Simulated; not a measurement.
CH3Cl2Sc at 2 levels of theory: results, times and hardware

CH3Cl2Sc has 7 atoms, and is taken here with a charge of +1 and with spin multiplicity 2. A run at the HSE06-D3(BJ)/cc-pVDZ level (108 basis functions) needed 7.5 s, on 4 threads of an Arm Neoverse V2. Every run below took under a minute.

Neighbour distances: Sc–Cl 2.29 Å, Sc–C 2.14 Å, C–H 1.10 Å. Single points with forces, run with an electronic-structure code. Settings: unrestricted. Each one ran with 4 threads of an Arm Neoverse V2.

Method        Basis                       Energy (hartree)  Wall time
wPBEh         def2-TZVPD (204 functions)  −1720.38049       16 s
HSE06-D3(BJ)  cc-pVDZ (108 functions)     −1720.27526       7.5 s

No ratio is drawn from the two times, since the runs differ in settings.

The HSE06-D3(BJ)/cc-pVDZ run was launched with:
    dft run in.yaml --threads 4 --pin off --events-out ev --progress --plain --max-ram 10444MiB

Each time is the wall time of a single run on a shared host, where other jobs can slow it. The program was a development build of December 2026, and later builds may differ in speed. Unless noted, its times include a search for a lower state from other starts. Results belong to these settings; their convergence is not shown here.
